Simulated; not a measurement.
# How long does HSE06 take for CaAl47N48?

The system is a supercell of composition CaAl47N48 with a charge of −1 per cell. A relaxation of the atoms at the HSE06 level (96 atoms, 1×1×1 shifted k mesh) needed 17 s, on one NVIDIA GB200 GPU and 8 threads of an Arm Neoverse V2. Every run below took under a minute.

Starting cell: 96 atoms, edges of 9.341, 10.787 and 9.967 Å, angles of 90°, 10.46 Å³ per atom. Relaxation of the atoms, computed with an electronic-structure code. Further output: populations and analysis of states. Settings: plane waves to 420 eV with PAW; a 1×1×1 shifted k mesh; no spin polarisation; symmetry off. HSE06 took 17 s on one NVIDIA GB200 GPU and 8 threads of an Arm Neoverse V2. Result: gap 5.89 eV.

Starting cell: 96 atoms, edges of 9.341, 10.787 and 9.967 Å, angles of 90°, 10.46 Å³ per atom. Its atoms' positions may differ from those above. Relaxation of the atoms, run with an electronic-structure code. Further output: populations. Settings: plane waves to 420 eV with PAW; a 1×1×1 shifted k mesh; no spin polarisation; symmetry off. PBEsol took 4.5 s on one NVIDIA GB200 GPU and 8 threads of an Arm Neoverse V2. Result: gap 4.40 eV.

The HSE06 run was launched with `dft run in.yaml --threads 8 --pin off --max-ram 118750MiB --runs-dir r --events-out ev --progress --plain --backend cuda --devices 0, --max-vram 170GiB`.

Times are wall-clock times, each measured once on a shared host, where other jobs can slow it. Other jobs may have used the GPU too. The times of the program are those of a development build of December 2026. Gaps lie between the cell's highest filled and lowest empty level on the k mesh. Results belong to these settings; their convergence is not shown here.
